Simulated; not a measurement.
Tl2Se at 2 levels of theory: results, times and hardware

The system is a crystal of composition Tl2Se. A run at the r²SCAN level (6 atoms, 12×12×4 k mesh) took 80 s, on 1 thread of an Arm Neoverse V1. Every run below took under five minutes.

Cell: 6 atoms, space group P6_3/mmc, edges of 4.308, 4.308 and 13.264 Å, angles of 90°, 90° and 120°, 35.53 Å³ per atom. Single points with forces and stress, computed with an electronic-structure code. Settings: a 12×12×4 k mesh; no spin polarisation. Each one ran with 1 thread of an Arm Neoverse V1.

Method  Basis        Gap (eV)  Pressure (GPa)  Largest force (eV/Å)  Wall time  Notes
PBE     PAW, 420 eV  none      0.0             0.002                 2.4 min    also bands on a path, DOS, Bader charges, populations and fields on a grid
r²SCAN  PAW, 500 eV  0.31      −0.9            0.051                 80 s

No cost ratio is given, since the runs differ in settings.

The r²SCAN run was launched with:
    dft run input.yaml --threads 1 --pin off --max-ram 2560MiB --backend cpu --events-out ev --progress --plain --runs-dir out

Each time is the wall time of a single run on a host shared with other jobs, which makes it rough. The program was a development build of December 2026, and later builds may differ in speed. Gaps are read on the k mesh, which can miss the band edges. Results belong to these settings; their convergence is not shown here.
